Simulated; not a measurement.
# AlSiH2TeF: results and run times by method

AlSiH2TeF (SMILES [F][AlH][SiH]=[Te]) has 6 atoms, and is taken here as neutral and with spin multiplicity 1. A run at the r²SCAN-D4/def2-SVP level (86 basis functions) needed 4.2 s, on 1 thread of an Intel Xeon at 2.5 GHz (Skylake/Cascade Lake). Every run below took under ten seconds.

Neighbour distances include: Si–Te 2.36 Å, Al–Si 2.39 Å, Al–F 1.65 Å, Si–H 1.48 Å. Single points, computed with an electronic-structure code. Each run used 1 thread of an Intel Xeon at 2.5 GHz (Skylake/Cascade Lake).
- r²SCAN-D4 (def2-SVP, 86 functions; no search from other starts; core potential): 4.2 s; energy −900.81599 hartree
- HF (STO-3G, 52 functions): 1.6 s; energy −7170.98311 hartree

No cost ratio is given, since the runs differ in settings.

The r²SCAN-D4/def2-SVP run was launched with `dft run input.yaml --threads 1 --pin off --max-ram 2610MiB --events-out events.jsonl --progress --plain --runs-dir runs`.

Each time is the wall time of a single run on a shared host, where other jobs can slow it. The times of the program are those of a development build of December 2026. Unless noted, its times include a search for a lower state from other starts. The results hold for the settings shown, and need not be converged.
